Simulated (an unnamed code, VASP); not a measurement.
# How long does HSE06 take for K2CaC2O6?

The system is a crystal of composition K2CaC2O6. A run at the HSE06 level (11 atoms, 4×4×4 k mesh) needed 2.9 min in the unnamed code, on 4 threads of an Intel Xeon Platinum 8488C (Sapphire Rapids).

Cell: 11 atoms, space group R-3m, edges of 6.757 Å, angles of 46.9°, 13.68 Å³ per atom. Single points with forces, stress, DOS, Bader charges, populations and fields on a grid, computed with the unnamed code. Settings: no spin polarisation. Hardware for each run: 4 threads of an Intel Xeon Platinum 8488C (Sapphire Rapids).

| Method | Basis | k mesh | Gap (eV) | Pressure (GPa) | Largest force (eV/Å) | Wall time | Notes |
| --- | --- | --- | --- | --- | --- | --- | --- |
| r²SCAN | PAW (an earlier set), 500 eV | 6×6×6 | 5.14 | 0.0 | 0.003 | 37 s | also bands on a path |
| HSE06 | PAW (an earlier set), 420 eV | 4×4×4 | 6.34 | −0.2 | 0.469 | 2.9 min | also bands on a path |
| PBE0 | PAW (an earlier set), 420 eV | 4×4×4 | 7.11 | −0.3 | 0.468 | 63 s |  |

No ratio to r²SCAN is drawn for HSE06 or PBE0, since the runs differ in settings.

Another cell: 11 atoms, space group R-3m, edges of 6.803 Å, angles of 46.6°, 13.80 Å³ per atom. Single points with forces and stress, run with VASP 6.6.1. Settings: plane waves to 520 eV with PAW (C, Ca_sv, K_sv, O); a 5×5×5 k mesh; no spin polarisation. Each one ran with 1 MPI rank on an Intel Xeon Platinum 8259CL (Cascade Lake).

| Method | Gap (eV) | Pressure (GPa) | Largest force (eV/Å) | Notes |
| --- | --- | --- | --- | --- |
| PBE | 4.51 | 2.8 | 0.227 |  |
| r²SCAN | 5.11 | −0.3 | 0.177 | also field gradients |

The gap is 0.60 eV wider with r²SCAN than with PBE.

Starting cell: 11 atoms, space group R-3m, edges of 6.803 Å, angles of 46.6°, 13.80 Å³ per atom. Relaxation of cell and atoms, computed with the unnamed code. Settings: plane waves to 500 eV with PAW (an earlier set); a 6×6×6 k mesh; no spin polarisation. r²SCAN took 44 s on 4 threads of an Intel Xeon Platinum 8488C (Sapphire Rapids). Result: relaxed volume 13.68 Å³/atom, gap 5.14 eV.

The HSE06 run was launched with `dft run input.yaml --threads 4 --pin off --max-ram 10240MiB --backend cpu --events-out ev --progress --plain --runs-dir out`.

Each time is the wall time of a single run on a shared host, where other jobs can slow it. The unnamed code was a development build of December 2026, and later builds may differ in speed. Gaps are read on the k mesh, which can miss the band edges. Results belong to these settings; their convergence is not shown here.
